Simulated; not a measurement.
C4H4BFO: results and run times by method

C4H4BFO (SMILES OC1=C(F)BC=C1) has 11 atoms, and is taken here as neutral and with spin multiplicity 1. A run at the r²SCAN-D4/def2-SVP level (118 basis functions) needed 4.5 s, on 2 threads of an AMD EPYC (Zen 3).

Neighbour distances include: C–F 1.36 Å, C–O 1.34 Å, C–C 1.33 to 1.49 Å, B–C 1.54 to 1.59 Å. Single points, run with an electronic-structure code. Each run used 2 threads of an AMD EPYC (Zen 3).

Method     Basis                     Energy (hartree)  HOMO–LUMO gap (eV)  Wall time  Notes
r²SCAN-D4  def2-SVP (118 functions)  −354.21583        1.45                4.5 s      no search from other starts
HF         STO-3G (39 functions)     −348.11521        –                   0.77 s

No cost ratio is given, since the runs differ in settings.

The r²SCAN-D4/def2-SVP run was launched with:
    dft run input.yaml --threads 2 --pin off --max-ram 5220MiB --events-out events.jsonl --progress --plain --runs-dir runs

Each time is the wall time of a single run on a shared host, where other jobs can slow it. The times of the program are those of a development build of December 2026. Unless noted, its times include a search for a lower state from other starts. Results belong to these settings; their convergence is not shown here.
